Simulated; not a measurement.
# How long does r²SCAN take for Li2ZnGeSe4?

The system is a crystal of composition Li2ZnGeSe4. A run at the r²SCAN level (8 atoms, 6×6×6 k mesh) finished in 41 s, on 2 threads of an Arm Neoverse V1.

Cell: 8 atoms, space group I-4, edges of 6.821 Å, angles of 129°, 129° and 75.1°, 23.35 Å³ per atom. Single points with forces and stress, run with an electronic-structure code. Settings: a 6×6×6 k mesh; no spin polarisation. Hardware for each run: 2 threads of an Arm Neoverse V1.
- PBE (plane waves to 420 eV with PAW; also bands on a path): 23 s; gap 1.93 eV, pressure 1.6 GPa, largest force 0.257 eV/Å
- r²SCAN (plane waves to 500 eV with PAW): 41 s; gap 2.28 eV, pressure 0.0 GPa, largest force 0.001 eV/Å

No cost ratio is given, since the runs differ in settings.

Starting cell: 8 atoms, space group I-4, edges of 6.770 Å, angles of 128.7°, 128.7° and 75.4°, 22.95 Å³ per atom. Relaxation of cell and atoms, run with an electronic-structure code. Settings: plane waves to 500 eV with PAW; a 6×6×6 k mesh; no spin polarisation. r²SCAN+rVV10 took 62 s on 4 threads of an Arm Neoverse V2. Result: relaxed volume 22.96 Å³/atom, gap 2.25 eV.

The r²SCAN run was launched with `dft run input.yaml --threads 2 --pin off --max-ram 3686MiB --backend cpu --events-out ev --progress --plain --runs-dir out`.

Times are wall-clock times, each measured once on a shared host, where other jobs can slow it. The program was a development build of December 2026, and later builds may differ in speed. Gaps are read on the k mesh, which can miss the band edges. Results belong to these settings; their convergence is not shown here.
